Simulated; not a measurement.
# CH8GaNSi at 11 levels of theory: results, times and hardware

CH8GaNSi (SMILES C[N]([SiH3])[GaH2]) has 12 atoms, and is taken here as neutral and with spin multiplicity 1. A run at the CCSD(T)/def2-TZVPP level (264 basis functions) needed 3.5 min, on 4 threads of an Arm Neoverse V2.

Neighbour distances include: Ga–N 1.84 Å, Si–N 1.73 Å, C–N 1.46 Å, Ga–H 1.56 Å. Single points, run with an electronic-structure code. Each run used 4 threads of an Arm Neoverse V2.

| Method | Basis | Energy (hartree) | Correlation energy (hartree) | HOMO–LUMO gap (eV) | Dipole (D) | Wall time | Notes |
| --- | --- | --- | --- | --- | --- | --- | --- |
| LDA | def2-TZVPP (264 functions) | −2307.01226 | – | 3.92 | – | 1.4 s |  |
| BLYP-D4 | def2-TZVPP (264 functions) | −2312.10960 | – | 3.97 | – | 2.3 s |  |
| B97M-V | def2-TZVPP (264 functions) | −2311.62760 | – | 4.39 | – | 11 s |  |
| r²SCAN-D4 | def2-TZVPP (264 functions) | −2311.98122 | – | 4.51 | 0.86 | 6.0 s | also forces |
| HSE06-D4 | def2-TZVPP (264 functions) | −2311.57338 | – | 5.22 | – | 4.5 s |  |
| PBE0-D4 | def2-TZVPP (264 functions) | −2311.58717 | – | 5.99 | – | 4.2 s |  |
| ωB97X-V | def2-TZVPP (264 functions) | −2311.82617 | – | 10.22 | – | 11 s |  |
| B2PLYP | def2-TZVPP (264 functions) | −2311.50347 | – | – | – | 8.5 s | 16 frozen orbitals |
| MP2 | x2c-TZVPPall (264 functions) | −2329.58104 | −0.76563 | – | – | 14 s | 16 frozen orbitals; also forces |
| RPA@PBE | def2-TZVPP (264 functions) | −2310.42923 | −1.28061 | – | – | 8.0 s | 16 frozen orbitals |
| CCSD(T) | def2-TZVPP (264 functions) | −2310.04603 | −0.82587 | – | – | 3.5 min | 16 frozen orbitals |

On like hardware and at like settings, B2PLYP/def2-TZVPP took about 6.3 times as long as LDA/def2-TZVPP, RPA@PBE/def2-TZVPP about 5.9 times and CCSD(T)/def2-TZVPP about 150 times. No ratio to LDA/def2-TZVPP is drawn for r²SCAN-D4/def2-TZVPP or MP2/x2c-TZVPPall, since the runs differ in settings.

The CCSD(T)/def2-TZVPP run was launched with `dft run in.yaml --threads 4 --pin off --events-out ev --progress --plain --max-ram 10444MiB`.

Each time is the wall time of a single run on a host shared with other jobs, which makes it rough. The program was a development build of December 2026, and later builds may differ in speed. Unless noted, its times include a search for a lower state from other starts. Results belong to these settings; their convergence is not shown here.
